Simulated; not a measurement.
# C2AlO: results and run times by method

C2AlO (SMILES O=C=[C][Al]) has 4 atoms, and is taken here as neutral and with spin multiplicity 2. A run at the MP2/def2-TZVPP level (135 basis functions) needed 40 s, on 1 thread of an Arm Neoverse V1. Every run below took under a minute.

Neighbour distances: Al–C 1.87 Å, C–O 1.19 Å, C–C 1.31 Å. Single points, computed with an electronic-structure code. Settings: unrestricted. Hardware for each run: 1 thread of an Arm Neoverse V1.

| Method | Basis | Energy (hartree) | Correlation energy (hartree) | Dipole (D) | Wall time | Notes |
| --- | --- | --- | --- | --- | --- | --- |
| PBE0 | def2-TZVPD (157 functions) | −393.54416 | – | 3.35 | 23 s | also forces |
| MP2 | def2-TZVPP (135 functions) | −393.03398 | −0.53617 | – | 40 s | 8 frozen orbitals |
| CCSD(T) | def2-SVP (60 functions) | −392.71731 | −0.48516 | – | 11 s | 8 frozen orbitals |

No ratio to PBE0/def2-TZVPD is drawn for MP2/def2-TZVPP or CCSD(T)/def2-SVP, since the runs differ in settings. ⟨S²⟩ of the unrestricted determinant reaches 1.02, against 0.75 for a pure spin state. The T1 diagnostic reaches 0.046, so coupled cluster is less dependable here than usual.

Another geometry was used too. Neighbour distances: Al–C 1.87 Å, C–O 1.18 Å, C–C 1.28 Å. Single point, computed with an electronic-structure code. Settings: def2-SVP (60 functions); unrestricted; no search from other starts. r²SCAN-D4 took 3.3 s on 1 thread of an Arm Neoverse V1. Result: energy −393.46633 hartree.

The MP2/def2-TZVPP run was launched with `dft run input.yaml --threads 1 --pin off --max-ram 2610MiB --events-out events.jsonl --progress --plain --runs-dir runs`.

Times are wall-clock times, each measured once on a host shared with other jobs, which makes it rough. The times of the program are those of a development build of December 2026. Unless noted, its times include a search for a lower state from other starts. Results belong to these settings; their convergence is not shown here.
